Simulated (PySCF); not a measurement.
# What PBE0 and ωB97X cost for C7H7FO

C7H7FO (SMILES C=CC1CC1C(F)=C=O) has 16 atoms, and is taken here as neutral and with spin multiplicity 1. An NMR calculation at the ωB97X/pcSseg-1 level (188 basis functions) took 38 s in PySCF, on 1 thread of an Intel Xeon at 2.6 GHz. Every run below took under a minute.

Neighbour distances: C–F 1.37 Å, C–O 1.17 Å, C–C 1.30 to 1.52 Å, C–H 1.08 Å. NMR calculations, run with PySCF 2.14.0 (with in-house routines). Settings: density fitting. Each one ran with 1 thread of an Intel Xeon at 2.6 GHz.

| Method | Basis | Mean C shielding (ppm) | Mean H shielding (ppm) | HOMO–LUMO gap (eV) | Wall time | Notes |
| --- | --- | --- | --- | --- | --- | --- |
| PBE0 | MINI (52 functions) | 144.0 | 27.03 | 4.30 | 5.3 s |  |
| ωB97X | pcSseg-1 (188 functions) | 86.5 | 28.47 | 8.95 | 38 s | continuum solvent, acetonitrile; also field gradients |

No ratio is drawn from the two times, since the runs differ in settings.

Each time is the wall time of a single run on a host shared with other jobs, which makes it rough. The results hold for the settings shown, and need not be converged.
